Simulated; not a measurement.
# Timings for CH4GaLi: HF and r²SCAN

CH4GaLi has 7 atoms, and is taken here as neutral and with spin multiplicity 1. A run at the r²SCAN-D4/def2-SVP level (75 basis functions) needed 2.2 s, on 1 thread of an Arm Neoverse V1.

Neighbour distances: Ga–C 2.03 Å, Li–C 1.94 Å, C–H 1.13 Å. No bond of normal length joins CH2GaLi, H and H, which come within 0.85 Å. Single points, computed with an electronic-structure code. Each run used 1 thread of an Arm Neoverse V1.
- r²SCAN-D4 (def2-SVP, 75 functions; no search from other starts): 2.2 s; energy −1972.47039 hartree
- HF (STO-3G, 32 functions): 0.64 s; energy −1947.75717 hartree

No cost ratio is given, since the runs differ in settings.

The r²SCAN-D4/def2-SVP run was launched with `dft run input.yaml --threads 1 --pin off --max-ram 2610MiB --events-out events.jsonl --progress --plain --runs-dir runs`.

Times are wall-clock times, each measured once on a shared host, where other jobs can slow it. The times of the program are those of a development build of December 2026. Unless noted, its times include a search for a lower state from other starts. Results belong to these settings; their convergence is not shown here.
